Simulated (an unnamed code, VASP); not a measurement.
# The cost of calculations on Si62P

The system is a supercell of composition Si62P with a charge of +1 per cell. A run at the HSE06 level (63 atoms, 1×1×1 shifted k mesh) needed 29 s in the unnamed code, on one NVIDIA H100 GPU and 2 threads of an AMD EPYC 7R13 (Zen 3).

Cell: 63 atoms, edges of 10.866 Å, angles of 90°, 20.36 Å³ per atom. Single points with forces, populations and analysis of states, run with the unnamed code. Settings: a 1×1×1 shifted k mesh; no spin polarisation; symmetry off. Each run used one NVIDIA H100 GPU and 2 threads of an AMD EPYC 7R13 (Zen 3).

| Method | Basis | Gap (eV) | Largest force (eV/Å) | Wall time |
| --- | --- | --- | --- | --- |
| r²SCAN | PAW, 500 eV | 1.03 | 0.279 | 8.6 s |
| HSE06 | PAW, 420 eV | – | 0.313 | 29 s |

No ratio is drawn from the two times, since the runs differ in settings. At one k point in this cell, the results of HSE06 may be off.

Another structure of this composition: 63 atoms, edges of 10.860 Å, angles of 90°, 20.33 Å³ per atom. Single point with forces and stress, run with VASP 6.6.1. Settings: plane waves to 520 eV with PAW (P, Si); a 1×1×1 k mesh; no spin polarisation. PBE result: largest force 0.012 eV/Å.

The HSE06 run was launched with `dft run in.yaml --threads 2 --pin off --max-ram 20900MiB --runs-dir r --events-out ev --progress --plain --backend cuda --devices 0, --max-vram 18GiB`.

Times are wall-clock times, each measured once on a shared host, where other jobs can slow it. Other jobs may have used the GPU too. The times of the unnamed code are those of a development build of December 2026. Gaps lie between the cell's highest filled and lowest empty level on the k mesh. Results belong to these settings; their convergence is not shown here.
